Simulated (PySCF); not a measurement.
# C4H2F3N3O: results and run times by method

C4H2F3N3O (SMILES O=C(c1nc[nH]n1)C(F)(F)F) has 13 atoms, and is taken here as neutral and with spin multiplicity 1. A TDDFT calculation at the PBE0/def2-SVPD level (248 basis functions) needed 56 s in PySCF, on 1 thread of an Intel Xeon Platinum 8488C (Sapphire Rapids). Every run below took under five minutes.

Neighbour distances include: C–F 1.33 to 1.34 Å, C–O 1.20 Å, N–N 1.32 Å, C–N 1.30 to 1.36 Å. TDDFT calculations with polarisability, computed with PySCF 2.14.0 (with in-house routines). Settings: density fitting. Hardware for each run: 1 thread of an Intel Xeon Platinum 8488C (Sapphire Rapids).
- HSE06 (ANO-RCC-VDZP, 164 functions; 6 singlets; Tamm–Dancoff): 84 s; lowest singlet excitation 3.86 eV, HOMO–LUMO gap 5.16 eV
- PBE0 (def2-SVPD, 248 functions; 6 singlets and 2 triplets; also fields on a grid): 56 s; lowest singlet excitation 3.81 eV, HOMO–LUMO gap 5.91 eV

No cost ratio is given, since the runs differ in settings.

Each time is the wall time of a single run on a shared host, where other jobs can slow it. The results hold for the settings shown, and need not be converged.
